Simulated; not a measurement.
# Timings for As3P5: PBE, MP2 and more

As3P5 has 8 atoms, and is taken here with a charge of −1 and with spin multiplicity 2. A run at the MP2/def2-SVPD level (234 basis functions) needed 39 s, on 4 threads of an Arm Neoverse V2, building on an earlier run. Every run below took under five minutes.

Neighbour distances: As–As 2.50 to 2.52 Å, As–P 2.29 to 2.43 Å, P–P 2.16 to 2.26 Å. Single points, computed with an electronic-structure code. Settings: unrestricted; no search from other starts. Each run used 4 threads of an Arm Neoverse V2.

| Method | Basis | Energy (hartree) | Correlation energy (hartree) | Wall time | Notes |
| --- | --- | --- | --- | --- | --- |
| PBE-D4 | def2-SVPD (234 functions) | −8411.54697 | – | 15 s | started from an earlier run |
| r²SCAN-D4 | def2-TZVPD (377 functions) | −8414.53651 | – | 66 s | started from an earlier run |
| HF | 6-31G (146 functions) | −8405.07063 | – | 11 s |  |
| B3LYP-D4 | 6-31G (146 functions) | −8413.51644 | – | 12 s |  |
| PBE0-D4 | def2-SVPD (234 functions) | −8411.85426 | – | 28 s | started from an earlier run |
| MP2 | def2-SVPD (234 functions) | −8406.40198 | −1.33346 | 39 s | 52 frozen orbitals; started from an earlier run |

At the same numerical settings on the same kind of machine, B3LYP-D4/6-31G took about as long as HF/6-31G. No ratio to HF/6-31G is drawn for PBE0-D4/def2-SVPD or MP2/def2-SVPD, since the runs differ in settings.

The MP2/def2-SVPD run was launched with `dft run in.yaml --threads 4 --pin off --events-out ev --progress --plain --max-ram 6963MiB`.

Each time is the wall time of a single run on a host shared with other jobs, which makes it rough. The program was a development build of December 2026, and later builds may differ in speed. The results hold for the settings shown, and need not be converged.
